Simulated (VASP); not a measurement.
# What PBE and r²SCAN cost for Mn3Ni3

The system is a slab of composition Mn3Ni3. A run at the r²SCAN level (6 atoms, 6×6×1 k mesh) needed 23 min in VASP, with 1 MPI rank on an AMD EPYC (Zen 5).

Cell: 6 atoms, edges of 2.980, 2.980 and 17.450 Å, angles of 90°. Single points with forces, stress and populations, run with VASP 6.6.1. Settings: a 6×6×1 k mesh; spin-polarised.
- PBE (plane waves to 520 eV with PAW (Mn_pv, Ni)): 8.7 min with 1 MPI rank on an Intel Xeon; no gap, largest force 0.996 eV/Å, net moment 13.99 μB
- r²SCAN (plane waves to 580 eV with PAW (Mn_pv, Ni); also fields on a grid): 23 min with 1 MPI rank on an AMD EPYC (Zen 5); no gap, largest force 1.092 eV/Å, net moment 15.13 μB

No cost ratio is given, since the runs differ in hardware and settings. The forces show that the atoms are well away from equilibrium. The time of r²SCAN includes a first step with PBE, which took 9.0 min.

Each step of the r²SCAN run was launched with `mpirun -np 1 vasp_std > vasp.out`.

Each time is the wall time of a single run on a shared host, where other jobs can slow it. The results hold for the settings shown, and need not be converged.
